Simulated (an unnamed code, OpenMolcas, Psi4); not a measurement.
How long does CCSD(T) take for MgBrCl?

MgBrCl has 3 atoms, and is taken here as neutral and with spin multiplicity 1. A run at the CCSD(T)/def2-TZVPP level (122 basis functions) finished in 3.4 s in the unnamed code, on 4 threads of an Arm Neoverse V2.

Neighbour distances: Mg–Br 2.32 Å, Mg–Cl 2.17 Å. Single points, run with the unnamed code. Hardware for each run: 4 threads of an Arm Neoverse V2.

Method     Basis                       Energy (hartree)  Correlation energy (hartree)  HOMO–LUMO gap (eV)  Wall time  Notes
LDA        def2-TZVPP (122 functions)  −3228.60495       –                             –                   0.35 s
PBE-D4     def2-TZVPP (122 functions)  −3233.90135       –                             –                   0.55 s
B97M-V     def2-TZVPP (122 functions)  −3233.97611       –                             –                   2.5 s
r²SCAN-D4  def2-TZVPP (122 functions)  −3234.53379       –                             –                   1.6 s
B3LYP-D4   def2-TZVPP (122 functions)  −3234.66997       –                             –                   0.90 s
PBE0-D4    def2-TZVPP (122 functions)  −3234.04931       –                             6.72                0.90 s
ωB97M-V    def2-TZVPP (122 functions)  −3234.42795       –                             –                   2.9 s
B2PLYP     def2-TZVPP (122 functions)  −3234.02711       –                             –                   1.5 s      15 frozen orbitals
MP2        def2-QZVPP (222 functions)  −3232.80864       −1.02969                      –                   2.9 s      15 frozen orbitals
RPA@PBE    def2-TZVPP (122 functions)  −3232.67098       −0.99442                      –                   1.2 s      15 frozen orbitals
CCSD(T)    def2-TZVPP (122 functions)  −3232.40397       −0.69645                      –                   3.4 s      15 frozen orbitals

At the same numerical settings on the same kind of machine, B2PLYP/def2-TZVPP took about 0.60 times as long as B97M-V/def2-TZVPP, RPA@PBE/def2-TZVPP about 0.48 times and CCSD(T)/def2-TZVPP about 1.3 times. A ratio under one can come from fewer iterations or a quieter host. No ratio to B97M-V/def2-TZVPP is drawn for B3LYP-D4/def2-TZVPP, PBE0-D4/def2-TZVPP or MP2/def2-QZVPP, because of different settings or a very short run.

Neighbour distances: Mg–Br 2.32 Å, Mg–Cl 2.17 Å. Single points, computed with Psi4 1.11.

Method  Basis                       Energy (hartree)  Correlation energy (hartree)  HOMO–LUMO gap (eV)  Dipole (D)  Hardware                                               Notes
PBE     6-31G* (68 functions)       −3233.53904       –                             4.69                0.19        1 thread, Intel Xeon Platinum 8488C (Sapphire Rapids)
MN12-L  def2-TZVPP (122 functions)  −3233.42728       –                             –                   0.11        1 thread, AMD EPYC 7R43 (Zen 3)                        unrestricted; density fitting; also forces
SCAN0   def2-TZVPD (138 functions)  −3282.74887       –                             7.08                0.14        1 thread, Intel Xeon Platinum 8488C (Sapphire Rapids)  ZORA; density fitting
MP2     6-31G (53 functions)        −3231.48598       −0.22102                      –                   –           1 thread, AMD EPYC 7R43 (Zen 3)                        15 frozen orbitals

No ratio to PBE/6-31G* is drawn for MN12-L/def2-TZVPP, SCAN0/def2-TZVPD or MP2/6-31G, since the runs differ in hardware or settings.

The geometry is the same as just above. Single points, run with OpenMolcas 26.06. Each one ran with 1 thread of an Arm Neoverse V2.

Method  Basis                  Energy (hartree)  Correlation energy (hartree)  HOMO–LUMO gap (eV)  Dipole (D)  Notes
PBE     6-31G* (68 functions)  −3233.53904       –                             4.69                0.19        also forces
B3LYP   6-31G* (68 functions)  −3234.30559       –                             6.12                0.17        also forces
MP2     6-31G (53 functions)   −3231.48598       −0.22102                      –                   –           15 frozen orbitals

The CCSD(T)/def2-TZVPP run was launched with:
    dft run in.yaml --threads 4 --pin off --events-out ev --progress --plain --max-ram 9574MiB

Each time is the wall time of a single run on a shared host, where other jobs can slow it. The times of the unnamed code are those of a development build of December 2026. Unless noted, its times include a search for a lower state from other starts. Results belong to these settings; their convergence is not shown here.
